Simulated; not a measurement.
# How long does CCSD(T) take for C3H4BrFO?

C3H4BrFO (SMILES FC1OCC1Br) has 10 atoms, and is taken here as neutral and with spin multiplicity 1. A run at the CCSD(T)/def2-SVP level (122 basis functions) took 32 s, on 2 threads of an Arm Neoverse V2. Every run below took under a minute.

Neighbour distances include: C–Br 1.93 Å, C–F 1.36 Å, C–O 1.40 to 1.45 Å, C–C 1.53 to 1.54 Å. Single points, run with an electronic-structure code. Each run used 2 threads of an Arm Neoverse V2.
- MP2 (def2-TZVPP, 259 functions; 14 frozen orbitals): 9.6 s; energy −2863.97731 hartree, correlation energy −1.25049 hartree
- CCSD(T) (def2-SVP, 122 functions; 14 frozen orbitals): 32 s; energy −2863.12479 hartree, correlation energy −1.06170 hartree

No ratio is drawn from the two times, since the runs differ in settings.

Another geometry was used too. Neighbour distances include: C–Br 1.93 Å, C–F 1.36 Å, C–O 1.40 to 1.43 Å, C–C 1.53 Å. Single point, computed with an electronic-structure code. Settings: def2-SVP (122 functions); no search from other starts. r²SCAN-D4 took 2.8 s on 2 threads of an Arm Neoverse V1. Result: energy −2865.22064 hartree.

The CCSD(T)/def2-SVP run was launched with `dft run input.yaml --threads 2 --pin off --max-ram 5220MiB --events-out events.jsonl --progress --plain --runs-dir runs`.

Each time is the wall time of a single run on a host shared with other jobs, which makes it rough. The times of the program are those of a development build of December 2026. Unless noted, its times include a search for a lower state from other starts. Results belong to these settings; their convergence is not shown here.
